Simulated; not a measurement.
# C3H2F2N2Se: results and run times by method

C3H2F2N2Se (SMILES FCc1nc(F)n[se]1) has 10 atoms, and is taken here as neutral and with spin multiplicity 1. A run at the CCSD(T)/def2-SVP level (140 basis functions) finished in 54 s, on 2 threads of an Intel Xeon at 2.7 GHz.

Neighbour distances include: N–Se 1.82 Å, C–Se 1.89 Å, C–F 1.32 to 1.38 Å, C–N 1.29 to 1.37 Å. Single points, run with an electronic-structure code. Each one ran with 2 threads of an Intel Xeon at 2.7 GHz.
- MP2 (def2-TZVPP, 293 functions; 16 frozen orbitals): 15 s; energy −2824.15324 hartree, correlation energy −1.62763 hartree
- CCSD(T) (def2-SVP, 140 functions; 16 frozen orbitals): 54 s; energy −2823.08419 hartree, correlation energy −1.37154 hartree

No ratio is drawn from the two times, since the runs differ in settings.

Another geometry was used too. Neighbour distances include: N–Se 1.77 Å, C–Se 1.88 Å, C–F 1.32 to 1.37 Å, C–N 1.29 to 1.35 Å. Single point, computed with an electronic-structure code. Settings: def2-SVP (140 functions); no search from other starts. r²SCAN-D4 took 2.7 s on 2 threads of an Intel Xeon at 2.7 GHz. Result: energy −2825.41598 hartree.

The CCSD(T)/def2-SVP run was launched with `dft run input.yaml --threads 2 --pin off --max-ram 5220MiB --events-out events.jsonl --progress --plain --runs-dir runs`.

Each time is the wall time of a single run on a shared host, where other jobs can slow it. The program was a development build of December 2026, and later builds may differ in speed. Unless noted, its times include a search for a lower state from other starts. The results hold for the settings shown, and need not be converged.
